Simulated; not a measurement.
# C4H2ClN3: results and run times by method

C4H2ClN3 (SMILES N#Cc1[nH]cnc1Cl) has 10 atoms, and is taken here as neutral and with spin multiplicity 1. A run at the CCSD(T)/def2-SVP level (126 basis functions) finished in 24 s, on 2 threads of an Intel Xeon at 2.7 GHz. Every run below took under a minute.

Neighbour distances include: C–Cl 1.72 Å, C–N 1.16 to 1.39 Å, C–C 1.39 to 1.41 Å, N–H 1.01 Å. Single points, computed with an electronic-structure code. Hardware for each run: 2 threads of an Intel Xeon at 2.7 GHz.
- MP2 (def2-TZVPP, 287 functions; 12 frozen orbitals): 13 s; energy −776.97351 hartree, correlation energy −1.38739 hartree
- CCSD(T) (def2-SVP, 126 functions; 12 frozen orbitals): 24 s; energy −776.26110 hartree, correlation energy −1.19401 hartree

No ratio is drawn from the two times, since the runs differ in settings.

Another geometry was used too. Neighbour distances include: C–Cl 1.69 Å, C–N 1.15 to 1.38 Å, C–C 1.39 to 1.40 Å, N–H 1.01 Å. Single point, run with an electronic-structure code. Settings: def2-SVP (126 functions); no search from other starts. r²SCAN-D4 took 2.5 s on 2 threads of an Intel Xeon at 2.7 GHz. Result: energy −777.47785 hartree.

The CCSD(T)/def2-SVP run was launched with `dft run input.yaml --threads 2 --pin off --max-ram 4350MiB --events-out events.jsonl --progress --plain --runs-dir runs`.

Each time is the wall time of a single run on a shared host, where other jobs can slow it. The program was a development build of December 2026, and later builds may differ in speed. Unless noted, its times include a search for a lower state from other starts. The results hold for the settings shown, and need not be converged.
